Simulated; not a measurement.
# How long does PBE0 take for GeSi2H5Cl?

GeSi2H5Cl (SMILES [SiH3][SiH2][Ge][Cl]) has 9 atoms, and is taken here as neutral and with spin multiplicity 3, which need not be its ground state. A run at the PBE0/def2-TZVPD level (231 basis functions) needed 20 s, on 2 threads of an Arm Neoverse V2. Every run below took under a minute.

Neighbour distances: Ge–Cl 2.22 Å, Ge–Si 2.48 Å, Si–Si 2.35 Å, Si–H 1.49 to 1.50 Å. Single point, run with an electronic-structure code. Settings: def2-TZVPD (231 functions); unrestricted. PBE0 took 20 s on 2 threads of an Arm Neoverse V2. Result: energy −3118.54297 hartree.

Another geometry was used too. Neighbour distances: Ge–Cl 2.17 Å, Ge–Si 2.46 Å, Si–Si 2.32 Å, Si–H 1.46 to 1.48 Å. Single point, run with an electronic-structure code. Settings: def2-SVP (111 functions); unrestricted; no search from other starts. r²SCAN-D4 took 5.4 s on 2 threads of an Arm Neoverse V2. Result: energy −3118.49137 hartree.

The PBE0/def2-TZVPD run was launched with `dft run input.yaml --threads 2 --pin off --max-ram 4350MiB --events-out events.jsonl --progress --plain --runs-dir runs`.

Times are wall-clock times, each measured once on a shared host, where other jobs can slow it. The times of the program are those of a development build of December 2026. Unless noted, its times include a search for a lower state from other starts. Results belong to these settings; their convergence is not shown here.
